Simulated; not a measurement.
# Ag2SnAs2 at 2 levels of theory: results, times and hardware

The system is a crystal of composition Ag2SnAs2. A relaxation of cell and atoms at the r²SCAN+rVV10 level (5 atoms, 8×8×8 k mesh) needed 2.3 min, on 2 threads of an Arm Neoverse V1. Every run below took under five minutes.

Starting cell: 5 atoms, space group R-3m, edges of 9.652 Å, angles of 21°, 20.29 Å³ per atom. Relaxation of cell and atoms, computed with an electronic-structure code. Further output: fields on a grid. Settings: plane waves to 500 eV with PAW; an 8×8×8 k mesh; no spin polarisation. r²SCAN+rVV10 took 2.3 min on 2 threads of an Arm Neoverse V1. Result: relaxed volume 20.64 Å³/atom, no gap.

Starting cell: 5 atoms, space group R-3m, edges of 9.777 Å, angles of 22.2°, 23.40 Å³ per atom. Relaxation of cell and atoms, run with an electronic-structure code. Settings: plane waves to 420 eV with PAW; a 6×6×6 k mesh; no spin polarisation. PBEsol took 67 s on 2 threads of an Arm Neoverse V1. Result: relaxed volume 20.29 Å³/atom, no gap.

The r²SCAN+rVV10 run was launched with `dft run input.yaml --threads 2 --pin off --max-ram 2211MiB --backend cpu --events-out ev --progress --plain --runs-dir out`.

Times are wall-clock times, each measured once on a shared host, where other jobs can slow it. The times of the program are those of a development build of December 2026. The results hold for the settings shown, and need not be converged.
